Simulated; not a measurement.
# What r²SCAN and PBE0 cost for C4H8GeO

C4H8GeO (SMILES C=CC1O[CH]1[GeH3]) has 14 atoms, and is taken here as neutral and with spin multiplicity 3, which need not be its ground state. A run at the PBE0/def2-SVPD level (205 basis functions) took 28 s, on 2 threads of an Intel Xeon at 2.5 GHz (Skylake/Cascade Lake).

Neighbour distances include: Ge–C 1.97 Å, C–O 1.43 Å, C–C 1.34 to 1.48 Å, Ge–H 1.54 Å. Single point, computed with an electronic-structure code. Settings: def2-SVPD (205 functions); unrestricted. PBE0 took 28 s on 2 threads of an Intel Xeon at 2.5 GHz (Skylake/Cascade Lake). Result: energy −2308.28538 hartree.

Another geometry was used too. Neighbour distances include: Ge–C 1.96 Å, C–O 1.39 to 1.40 Å, C–C 1.32 to 1.47 Å, Ge–H 1.49 to 1.50 Å. Single point, run with an electronic-structure code. Settings: def2-SVP (142 functions); unrestricted; no search from other starts. r²SCAN-D4 took 17 s on 2 threads of an Intel Xeon at 2.5 GHz (Skylake/Cascade Lake). Result: energy −2308.65840 hartree.

The PBE0/def2-SVPD run was launched with `dft run input.yaml --threads 2 --pin off --max-ram 5220MiB --events-out events.jsonl --progress --plain --runs-dir runs`.

Each time is the wall time of a single run on a host shared with other jobs, which makes it rough. The times of the program are those of a development build of December 2026. Unless noted, its times include a search for a lower state from other starts. Results belong to these settings; their convergence is not shown here.
